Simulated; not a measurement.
# C6H7BO at 2 levels of theory: results, times and hardware

C6H7BO (SMILES BC1=C(C=O)C=CC1) has 15 atoms, and is taken here as neutral and with spin multiplicity 1. A run at the r²SCAN-D4/def2-SVP level (147 basis functions) took 3.9 s, on 2 threads of an Arm Neoverse V1. Every run below took under ten seconds.

Neighbour distances include: C–O 1.21 Å, C–C 1.34 to 1.50 Å, B–C 1.53 Å, C–H 1.07 to 1.10 Å. Single points, computed with an electronic-structure code. Each run used 2 threads of an Arm Neoverse V1.

| Method | Basis | Energy (hartree) | HOMO–LUMO gap (eV) | Wall time | Notes |
| --- | --- | --- | --- | --- | --- |
| r²SCAN-D4 | def2-SVP (147 functions) | −332.42524 | 2.53 | 3.9 s | no search from other starts |
| HF | STO-3G (47 functions) | −326.63574 | – | 0.34 s |  |

No cost ratio is given, since the runs differ in settings.

The r²SCAN-D4/def2-SVP run was launched with `dft run input.yaml --threads 2 --pin off --max-ram 5220MiB --events-out events.jsonl --progress --plain --runs-dir runs`.

Each time is the wall time of a single run on a shared host, where other jobs can slow it. The times of the program are those of a development build of December 2026. Unless noted, its times include a search for a lower state from other starts. Results belong to these settings; their convergence is not shown here.
